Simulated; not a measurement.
# How long does HSE06 take for KGa31N32?

The system is a supercell of composition KGa31N32 with a charge of +1 per cell. A run at the HSE06 level (64 atoms, 1×1×1 shifted k mesh) finished in 32 s, on one NVIDIA GB200 GPU and 8 threads of an Arm Neoverse V2.

Cell: 64 atoms, edges of 8.996 Å, angles of 90°, 11.38 Å³ per atom. Single point with forces, populations and analysis of states, run with an electronic-structure code. Settings: plane waves to 420 eV with PAW; a 1×1×1 shifted k mesh; spin-polarised; symmetry off. HSE06 took 32 s on one NVIDIA GB200 GPU and 8 threads of an Arm Neoverse V2. Result: gap 0.85 eV, largest force 0.413 eV/Å, net moment 3.00 μB.

At one k point in this cell, the results of HSE06 may be off.

Starting cell: 64 atoms, edges of 8.996 Å, angles of 90°, 11.38 Å³ per atom. Its atoms' positions may differ from those above. Relaxation of the atoms, computed with an electronic-structure code. Further output: populations. Settings: plane waves to 420 eV with PAW; a 1×1×1 shifted k mesh; spin-polarised; symmetry off. PBEsol took 5.4 s on one NVIDIA GB200 GPU and 8 threads of an Arm Neoverse V2. Result: gap 0.34 eV, net moment 3.00 μB.

The HSE06 run was launched with `dft run in.yaml --threads 8 --pin off --max-ram 118750MiB --runs-dir r --events-out ev --progress --plain --backend cuda --devices 0, --max-vram 170GiB`.

Each time is the wall time of a single run on a shared host, where other jobs can slow it. Other jobs may have used the GPU too. The program was a development build of December 2026, and later builds may differ in speed. With spin, its times can include a search for a lower state. Gaps lie between the cell's highest filled and lowest empty level on the k mesh. The 1×1×1 mesh is coarse, and a denser one would cost more. The results hold for the settings shown, and need not be converged.
